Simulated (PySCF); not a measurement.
# How long does B3LYP take for C12H17NO5?

C12H17NO5 (SMILES COCc1ccc(C(=O)O)n1CCCC(=O)OC) has 35 atoms, and is taken here as neutral and with spin multiplicity 1. An NMR calculation at the B3LYP/pcSseg-1 level (391 basis functions) finished in 4.3 min in PySCF, on 1 thread of an Intel Xeon at 2.3 GHz. Every run below took under ten minutes.

Neighbour distances include: C–O 1.20 to 1.42 Å, C–N 1.35 to 1.44 Å, C–C 1.38 to 1.53 Å, O–H 0.97 Å. NMR calculations, run with PySCF 2.14.0 (with in-house routines). Settings: pcSseg-1 (391 functions); density fitting. Each run used 1 thread of an Intel Xeon at 2.3 GHz.

| Method | Mean C shielding (ppm) | Mean H shielding (ppm) | HOMO–LUMO gap (eV) | Wall time |
| --- | --- | --- | --- | --- |
| PBE | 87.5 | 27.50 | 3.82 | 5.6 min |
| B3LYP | 85.1 | 27.72 | 5.27 | 4.3 min |
| PBE0 | 91.2 | 27.60 | 5.67 | 4.2 min |

With matching settings and hardware, PBE0 took about 0.76 times as long as PBE. A ratio under one can come from fewer iterations or a quieter host.

Each time is the wall time of a single run on a shared host, where other jobs can slow it. The results hold for the settings shown, and need not be converged.
